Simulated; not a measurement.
# How long does CCSD(T) take for B2SiH4S?

B2SiH4S (SMILES B[SiH]1BS1) has 8 atoms, and is taken here as neutral and with spin multiplicity 1. A run at the CCSD(T)/def2-TZVPP level (202 basis functions) finished in 43 s, on 2 threads of an Arm Neoverse V2.

Neighbour distances include: Si–S 2.19 Å, B–S 1.74 Å, B–Si 1.97 Å, Si–H 1.48 Å. Single points, computed with an electronic-structure code. Hardware for each run: 2 threads of an Arm Neoverse V2.

| Method | Basis | Energy (hartree) | Correlation energy (hartree) | HOMO–LUMO gap (eV) | Dipole (D) | Wall time | Notes |
| --- | --- | --- | --- | --- | --- | --- | --- |
| LDA | def2-TZVPP (202 functions) | −736.67535 | – | 2.58 | – | 1.2 s |  |
| revPBE-D4 | def2-TZVPP (202 functions) | −739.67707 | – | 2.71 | – | 2.1 s |  |
| B97M-V | def2-TZVPP (202 functions) | −739.65516 | – | 3.02 | – | 11 s |  |
| r²SCAN-D4 | def2-TZVPP (202 functions) | −739.71420 | – | 3.06 | 0.45 | 4.9 s | also forces |
| HSE06-D4 | def2-TZVPP (202 functions) | −739.45342 | – | 3.69 | – | 3.2 s |  |
| PBE0-D4 | def2-TZVPP (202 functions) | −739.47167 | – | 4.45 | – | 2.8 s |  |
| r²SCANh-D4 | def2-TZVPP (202 functions) | −739.70928 | – | 3.71 | – | 5.0 s |  |
| PBE-QIDH | def2-TZVPP (202 functions) | −739.28163 | – | – | – | 4.9 s | 12 frozen orbitals |
| MP2 | def2-QZVPP (374 functions) | −738.71667 | −0.52272 | – | – | 17 s | 12 frozen orbitals |
| RPA@PBE | def2-TZVPP (202 functions) | −739.01191 | −0.89048 | – | – | 4.2 s | 12 frozen orbitals |
| CCSD(T) | def2-TZVPP (202 functions) | −738.73562 | −0.56342 | – | – | 43 s | 12 frozen orbitals |

With matching settings and hardware, PBE-QIDH/def2-TZVPP took about 4.1 times as long as LDA/def2-TZVPP, RPA@PBE/def2-TZVPP about 3.5 times and CCSD(T)/def2-TZVPP about 36 times. No ratio to LDA/def2-TZVPP is drawn for r²SCAN-D4/def2-TZVPP or MP2/def2-QZVPP, since the runs differ in settings.

Neighbour distances at the start include: Si–S 2.25 Å, B–S 1.75 Å, B–Si 1.96 to 1.99 Å, Si–H 1.50 Å. Geometry optimisations, computed with an electronic-structure code. Settings: def2-TZVP (160 functions).

| Method | Energy (hartree) | Correlation energy (hartree) | Dipole (D) | Wall time | Hardware |
| --- | --- | --- | --- | --- | --- |
| PBE0-D4 | −739.47090 | – | 0.60 | 70 s | 1 thread, Intel Xeon Platinum 8488C (Sapphire Rapids) |
| MP2 | −738.64314 | −0.47110 | – | 3.5 min | 1 thread, Arm Neoverse N1 |

No cost ratio is given, since the runs differ in hardware.

The CCSD(T)/def2-TZVPP run was launched with `dft run in.yaml --threads 2 --pin off --events-out ev --progress --plain --max-ram 4352MiB`.

Times are wall-clock times, each measured once on a shared host, where other jobs can slow it. The program was a development build of December 2026, and later builds may differ in speed. Unless noted, its times include a search for a lower state from other starts. Results belong to these settings; their convergence is not shown here.
